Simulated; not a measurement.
How long does r²SCAN take for C6H5Br?

C6H5Br (SMILES C#CC(=C)C(=C)Br) has 12 atoms, and is taken here as neutral and with spin multiplicity 1. A run at the r²SCAN-D4/def2-SVP level (141 basis functions) needed 4.2 s, on 2 threads of an Intel Xeon Platinum 8488C (Sapphire Rapids). Every run below took under ten seconds.

Neighbour distances: C–Br 1.92 Å, C–C 1.20 to 1.46 Å, C–H 1.05 to 1.08 Å. Single points, run with an electronic-structure code. Each run used 2 threads of an Intel Xeon Platinum 8488C (Sapphire Rapids).

Method     Basis                     Energy (hartree)  HOMO–LUMO gap (eV)  Wall time  Notes
r²SCAN-D4  def2-SVP (141 functions)  −2805.05417       3.92                4.2 s      no search from other starts
HF         STO-3G (53 functions)     −2771.83672       –                   0.61 s

No ratio is drawn from the two times, since the runs differ in settings.

The r²SCAN-D4/def2-SVP run was launched with:
    dft run input.yaml --threads 2 --pin off --max-ram 5220MiB --events-out events.jsonl --progress --plain --runs-dir runs

Times are wall-clock times, each measured once on a shared host, where other jobs can slow it. The times of the program are those of a development build of December 2026. Unless noted, its times include a search for a lower state from other starts. The results hold for the settings shown, and need not be converged.
